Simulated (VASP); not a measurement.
# The cost of calculations on Ca7CoF16

The system is a supercell of composition Ca7CoF16. A run at the r²SCAN level (24 atoms, 3×3×3 k mesh) took 11 min in VASP, with 4 MPI ranks on an Intel Xeon Platinum 8488C (Sapphire Rapids).

Cell: 24 atoms, edges of 7.724 Å, angles of 60°, 13.58 Å³ per atom. Single points with forces, stress and populations, computed with VASP 6.6.1. Settings: a 3×3×3 k mesh; spin-polarised.

| Method | Basis | Gap (eV) | Pressure (GPa) | Largest force (eV/Å) | Net moment (μB) | Wall time | Hardware | Notes |
| --- | --- | --- | --- | --- | --- | --- | --- | --- |
| PBE | PAW (Ca_sv, Co, F), 520 eV | 1.61 | −0.2 | 0.034 | 3.00 | 9.1 min | 1 MPI rank, AMD EPYC (Zen 5) |  |
| r²SCAN | PAW (Ca_sv, Co, F), 580 eV | 2.92 | −3.5 | 0.087 | 3.00 | 11 min | 4 MPI ranks, Intel Xeon Platinum 8488C (Sapphire Rapids) | also field gradients |

No cost ratio is given, since the runs differ in hardware and settings. The time of r²SCAN includes a first step with PBE, which took 3.7 min.

Each step of the r²SCAN run was launched with `mpirun -np 4 vasp_std > vasp.out`.

Times are wall-clock times, each measured once on a host shared with other jobs, which makes it rough. Gaps lie between the cell's highest filled and lowest empty level on the k mesh. Results belong to these settings; their convergence is not shown here.
